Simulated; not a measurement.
# What PBE and PBE-QIDH cost for C4H20N4NiO2

C4H20N4NiO2 has 31 atoms, and is taken here with a charge of +1 and with spin multiplicity 2. A run at the PBE-QIDH/def2-TZVP level (475 basis functions) finished in 7.0 s, on one NVIDIA H100 GPU and 2 threads of an AMD EPYC 7R13 (Zen 3), building on an earlier run.

Neighbour distances include: Ni–O 2.20 Å, Ni–N 2.11 Å, C–N 1.49 Å, C–C 1.52 Å. Single points, computed with an electronic-structure code. Settings: def2-TZVP (475 functions); unrestricted; no search from other starts; density fitting. Each one ran with one NVIDIA H100 GPU and 2 threads of an AMD EPYC 7R13 (Zen 3).
- BLYP-D4 (started from an earlier run): 9.5 s; energy −2042.26465 hartree
- PBE-D4 (started from an earlier run): 11 s; energy −2041.46638 hartree
- r²SCAN-D4 (started from an earlier run): 21 s; energy −2042.02767 hartree
- B3LYP-D4 (started from an earlier run): 11 s; energy −2042.42368 hartree
- PBE0-D4: 6.5 s; energy −2041.49569 hartree
- PBE-QIDH (15 frozen orbitals; started from an earlier run): 7.0 s; energy −2041.20561 hartree

No ratio to PBE-D4 is drawn for the higher levels, because of different settings or a start from an earlier run. A busy host probably lengthened the runs of BLYP-D4 and B3LYP-D4.

The PBE-QIDH run was launched with `dft run in.yaml --threads 2 --pin off --events-out ev --progress --plain --max-ram 22528MiB --backend cuda --devices 0, --max-vram 18GiB`.

Times are wall-clock times, each measured once on a host shared with other jobs, which makes it rough. Other jobs may have used the GPU too. The program was a development build of December 2026, and later builds may differ in speed. The results hold for the settings shown, and need not be converged.
